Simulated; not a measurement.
Na4Ag8Cl12: results and run times by method

The system is an interface cell of composition Na4Ag8Cl12. A run at the HSE06 level (24 atoms, 4×4×1 k mesh) needed 20 s, on one NVIDIA GB300 GPU and 8 threads of an Arm Neoverse V2. Every run below took under a minute.

Cell: 24 atoms, edges of 3.852, 3.852 and 33.143 Å, angles of 90°. Single point with forces, populations and analysis of states, run with an electronic-structure code. Settings: plane waves to 420 eV with PAW; a 4×4×1 k mesh; no spin polarisation. HSE06 took 20 s on one NVIDIA GB300 GPU and 8 threads of an Arm Neoverse V2. Result: gap 2.57 eV, largest force 0.159 eV/Å.

Another structure of this composition, at the start: 24 atoms, edges of 3.852, 3.852 and 33.219 Å, angles of 90°. Relaxation of the atoms and part of the cell, run with an electronic-structure code. Further output: populations. Settings: plane waves to 420 eV with PAW; a 6×6×1 k mesh; no spin polarisation. PBEsol took 6.0 s on one NVIDIA GB300 GPU and 8 threads of an Arm Neoverse V2. Result: gap 0.91 eV.

The HSE06 run was launched with:
    dft run in.yaml --threads 8 --pin off --max-ram 118750MiB --runs-dir r --events-out ev --progress --plain --backend cuda --devices 0,

Each time is the wall time of a single run on a shared host, where other jobs can slow it. Other jobs may have used the GPU too. The times of the program are those of a development build of December 2026. Gaps lie between the cell's highest filled and lowest empty level on the k mesh. Results belong to these settings; their convergence is not shown here.
